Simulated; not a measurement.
In5P4H16: results and run times by method

In5P4H16 has 25 atoms, and is taken here as neutral and with spin multiplicity 2. A run at the B3LYP-D4/def2-TZVP level (494 basis functions) needed 24 s, on one NVIDIA H100 GPU and 2 threads of an AMD EPYC 7R13 (Zen 3), building on an earlier run. Every run below took under a minute.

Neighbour distances: In–P 2.59 to 2.66 Å, In–H 1.75 to 1.76 Å, P–H 1.43 to 1.44 Å. Single points, computed with an electronic-structure code. Settings: def2-TZVP (494 functions); unrestricted; no search from other starts; density fitting; core potential. Each one ran with one NVIDIA H100 GPU and 2 threads of an AMD EPYC 7R13 (Zen 3).

Method    Energy (hartree)  Wall time  Notes
PBE-D4    −2325.10911       18 s       started from an earlier run
B3LYP-D4  −2326.20754       24 s       started from an earlier run
PBE0-D4   −2325.22754       39 s

No ratio to PBE-D4 is drawn for B3LYP-D4 or PBE0-D4, because of different settings or a start from an earlier run.

The B3LYP-D4 run was launched with:
    dft run in.yaml --threads 2 --pin off --events-out ev --progress --plain --max-ram 32768MiB --backend cuda --devices 0, --max-vram 18GiB

Each time is the wall time of a single run on a host shared with other jobs, which makes it rough. Other jobs may have used the GPU too. The times of the program are those of a development build of December 2026. The results hold for the settings shown, and need not be converged.
